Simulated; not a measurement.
# CdAl15N15 at 4 levels of theory: results, times and hardware

The system is a supercell of composition CdAl15N15 with a charge of +2 per cell. A run at the HSE06 level (31 atoms, 1×1×1 shifted k mesh) needed 24 s, on one NVIDIA H100 GPU and 2 threads of an AMD EPYC 7R13 (Zen 3), building on an earlier run. Every run below took under a minute.

Cell: 31 atoms, edges of 6.260, 6.260 and 10.036 Å, angles of 90°, 90° and 120°, 10.99 Å³ per atom. Single points with forces, run with an electronic-structure code. Settings: a 1×1×1 shifted k mesh; no spin polarisation. Each run used one NVIDIA H100 GPU and 2 threads of an AMD EPYC 7R13 (Zen 3).
- LDA (plane waves to 420 eV with PAW): 13 s; gap 1.44 eV, largest force 0.527 eV/Å
- PBE (plane waves to 550 eV with PAW): 13 s; gap 1.46 eV, largest force 0.015 eV/Å
- r²SCAN (plane waves to 500 eV with PAW): 13 s; gap 1.70 eV, largest force 0.210 eV/Å
- HSE06 (plane waves to 420 eV with PAW; started from an earlier run; also populations and analysis of states): 24 s; gap 2.39 eV, largest force 0.399 eV/Å

No ratio to PBE is drawn for r²SCAN or HSE06, since the runs differ in settings. From LDA to HSE06 the gap goes from 1.44 to 2.39 eV.

Times are wall-clock times, each measured once on a shared host, where other jobs can slow it. Other jobs may have used the GPU too. The times of the program are those of a development build of December 2026. Gaps lie between the cell's highest filled and lowest empty level on the k mesh. The 1×1×1 mesh is coarse, and a denser one would cost more. Results belong to these settings; their convergence is not shown here.
